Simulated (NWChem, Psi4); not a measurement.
# AlHSCl: results and run times by method

AlHSCl has 4 atoms, and is taken here with a charge of +1 and with spin multiplicity 1. A run at the MP2/def2-SVP level (59 basis functions) finished in 2.7 s in NWChem, on 1 thread of an AMD EPYC 9R45 (Zen 5).

Neighbour distances: Al–Cl 2.11 Å, Al–S 2.20 Å, S–H 1.37 Å. Single point, computed with Psi4 1.11. Settings: MINIX (43 functions); density fitting; HF-3c. Result: energy −1093.87350 hartree, HOMO–LUMO gap 8.99 eV.

Another geometry was used too. Neighbour distances: Al–Cl 2.11 Å, Al–S 2.19 Å, S–H 1.34 Å. Single point, run with NWChem 7.3.0. Settings: def2-SVP (59 functions). MP2 (15 frozen orbitals) took 2.7 s on 1 thread of an AMD EPYC 9R45 (Zen 5). Result: energy −1099.28132 hartree, correlation energy −0.30989 hartree.

The MP2/def2-SVP run was launched with `nwchem job.nw > job.out`.

Each time is the wall time of a single run on a shared host, where other jobs can slow it. Results belong to these settings; their convergence is not shown here.
